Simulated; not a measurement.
Timings for GaBNH4F: HF and r²SCAN

GaBNH4F has 8 atoms, and is taken here as neutral and with spin multiplicity 1. A run at the r²SCAN-D4/def2-SVP level (94 basis functions) finished in 1.6 s, on 2 threads of an Arm Neoverse V1. Every run below took under ten seconds.

Neighbour distances include: Ga–F 1.77 Å, Ga–B 2.10 Å, B–N 1.37 Å, Ga–H 1.62 Å. Single points, computed with an electronic-structure code. Each one ran with 2 threads of an Arm Neoverse V1.

Method     Basis                    Energy (hartree)  Wall time  Notes
r²SCAN-D4  def2-SVP (94 functions)  −2106.28283       1.6 s      no search from other starts
HF         STO-3G (37 functions)    −2079.36715       0.33 s

No ratio is drawn from the two times, since the runs differ in settings.

The r²SCAN-D4/def2-SVP run was launched with:
    dft run input.yaml --threads 2 --pin off --max-ram 4350MiB --events-out events.jsonl --progress --plain --runs-dir runs

Each time is the wall time of a single run on a host shared with other jobs, which makes it rough. The program was a development build of December 2026, and later builds may differ in speed. Unless noted, its times include a search for a lower state from other starts. The results hold for the settings shown, and need not be converged.
